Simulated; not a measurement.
The cost of calculations on VH4S4

VH4S4 has 9 atoms, and is taken here with a charge of −1 and with spin multiplicity 1. A run at the MP2/def2-TZVPD level (268 basis functions) needed 26 s, on 4 threads of an Intel Xeon 6975P-C (Granite Rapids), building on an earlier run.

Neighbour distances: V–S 2.26 Å, S–H 1.36 Å. Single points, computed with an electronic-structure code. Settings: no search from other starts. Each one ran with 4 threads of an Intel Xeon 6975P-C (Granite Rapids).

Method      Basis                       Energy (hartree)  Correlation energy (hartree)  HOMO–LUMO gap (eV)  Wall time  Notes
PBE-D4      def2-TZVPD (268 functions)  −2538.55117       –                             0.03                3.3 s      started from an earlier run
r²SCAN-D4   def2-TZVPD (268 functions)  −2539.30700       –                             0.35                6.0 s      started from an earlier run
HF          def2-TZVPD (268 functions)  −2535.52451       –                             9.45                13 s       started from an earlier run
B3LYP-D4    6-31G (87 functions)        −2539.21822       –                             2.45                1.7 s
PBE0-D4     def2-TZVPD (268 functions)  −2538.66612       –                             2.98                6.5 s      started from an earlier run
r²SCANh-D4  def2-TZVPD (268 functions)  −2539.27622       –                             1.48                9.0 s      started from an earlier run
MP2         def2-TZVPD (268 functions)  −2536.64877       −1.12422                      –                   26 s       25 frozen orbitals; started from an earlier run

No ratio to PBE-D4/def2-TZVPD is drawn for the higher levels, because of different settings or a start from an earlier run. The highest filled level lies above zero in at least one run, where the extra charge is then held only by the finite basis.

The MP2/def2-TZVPD run was launched with:
    dft run in.yaml --threads 4 --pin off --events-out ev --progress --plain --max-ram 8704MiB

Times are wall-clock times, each measured once on a host shared with other jobs, which makes it rough. The program was a development build of December 2026, and later builds may differ in speed. The results hold for the settings shown, and need not be converged.
